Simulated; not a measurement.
# How long does PBE0 take for AgNH3Cl?

AgNH3Cl has 6 atoms, and is taken here with a charge of −1 and with spin multiplicity 2. A run at the PBE0-D4/def2-TZVPD level (150 basis functions) finished in 3.3 s, on 4 threads of an Arm Neoverse V1.

Neighbour distances: Ag–Cl 2.27 Å, Ag–N 2.16 Å, N–H 1.02 Å. Single points, computed with an electronic-structure code. Settings: def2-TZVPD (150 functions); unrestricted; core potential. Hardware for each run: 4 threads of an Arm Neoverse V1.
- PBE-D4 (no search from other starts; started from an earlier run): 2.2 s; energy −663.62995 hartree
- r²SCAN-D4 (no search from other starts; started from an earlier run): 5.0 s; energy −663.85706 hartree
- PBE0-D4: 3.3 s; energy −663.64576 hartree

No ratio to PBE-D4 is drawn for r²SCAN-D4 or PBE0-D4, because of different settings or a start from an earlier run. The highest filled level lies above zero in at least one run, where the extra charge is then held only by the finite basis.

The PBE0-D4 run was launched with `dft run in.yaml --threads 4 --pin off --events-out ev --progress --plain --max-ram 3916MiB`.

Times are wall-clock times, each measured once on a host shared with other jobs, which makes it rough. The times of the program are those of a development build of December 2026. Unless noted, its times include a search for a lower state from other starts. The results hold for the settings shown, and need not be converged.
